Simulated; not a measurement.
# Sn3H2 at 9 levels of theory: results, times and hardware

Sn3H2 has 5 atoms, and is taken here as neutral and with spin multiplicity 1. A run at the CCSD(T)/def2-TZVPP level (178 basis functions) finished in 2.4 min, on 4 threads of an Arm Neoverse N1, building on an earlier run.

Neighbour distances: Sn–Sn 2.85 to 3.00 Å, Sn–H 1.88 to 2.11 Å. Single points, computed with an electronic-structure code. Settings: no search from other starts. Each run used 4 threads of an Arm Neoverse N1.

| Method | Basis | Energy (hartree) | Correlation energy (hartree) | HOMO–LUMO gap (eV) | Dipole (D) | Wall time | Notes |
| --- | --- | --- | --- | --- | --- | --- | --- |
| LDA | def2-TZVP (162 functions) | −643.14263 | – | 2.03 | – | 1.3 s | core potential; started from an earlier run |
| PBE-D4 | def2-TZVP (162 functions) | −644.15321 | – | 2.05 | – | 2.2 s | core potential; started from an earlier run |
| r²SCAN-D4 | def2-TZVP (162 functions) | −644.38492 | – | 2.24 | – | 5.5 s | core potential; started from an earlier run |
| HF | STO-3G (83 functions) | −17890.89837 | – | 7.15 | – | 1.8 s |  |
| HSE06-D4 | def2-TZVP (162 functions) | −644.16061 | – | 2.54 | – | 3.9 s | core potential; started from an earlier run |
| PBE0-D4 | def2-TZVP (162 functions) | −644.16443 | – | 3.25 | 0.14 | 7.0 s | core potential; started from an earlier run; also forces |
| MP2 | def2-TZVP (162 functions) | −642.18701 | −0.96952 | – | – | 4.4 s | 12 frozen orbitals; core potential; started from an earlier run |
| RPA@PBE | def2-TZVP (162 functions) | −642.48633 | −1.31875 | – | – | 7.5 s | 12 frozen orbitals; core potential; started from an earlier run |
| CCSD(T) | def2-TZVPP (178 functions) | −642.20315 | −0.98487 | – | – | 2.4 min | 12 frozen orbitals; core potential; started from an earlier run |

No ratio to PBE-D4/def2-TZVP is drawn for the higher levels, because of different settings or a start from an earlier run.

The CCSD(T)/def2-TZVPP run was launched with `dft run in.yaml --threads 4 --pin off --events-out ev --progress --plain --max-ram 8704MiB`.

Times are wall-clock times, each measured once on a shared host, where other jobs can slow it. The times of the program are those of a development build of December 2026. The results hold for the settings shown, and need not be converged.
